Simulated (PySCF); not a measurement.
# TlNH3Cl3: results and run times by method

TlNH3Cl3 has 8 atoms, and is taken here as neutral and with spin multiplicity 1. A run at the TPSSh level (109 basis functions) needed 8.7 s in PySCF, on 2 threads of an Arm Neoverse V2, building on an earlier run.

Neighbour distances: Tl–Cl 2.42 Å, Tl–N 2.42 Å, N–H 1.02 Å. Single points with forces, run with PySCF 2.14.0. Settings: Tl def2-SVP with ECP60, Cl def2-SVP, N def2-SVP, H def2-SVP (109 functions); density fitting; started from an earlier run. Each one ran with 2 threads of an Arm Neoverse V2.
- BLYP: 5.8 s; energy −1609.24566 hartree, HOMO–LUMO gap 3.24 eV, dipole 5.62 D
- TPSSh: 8.7 s; energy −1609.31349 hartree, HOMO–LUMO gap 4.36 eV, dipole 5.75 D

No cost ratio is given, because of a start from an earlier run.

The TPSSh run was launched with `OMP_NUM_THREADS=2 python run.py`.

Each time is the wall time of a single run on a shared host, where other jobs can slow it. The results hold for the settings shown, and need not be converged.
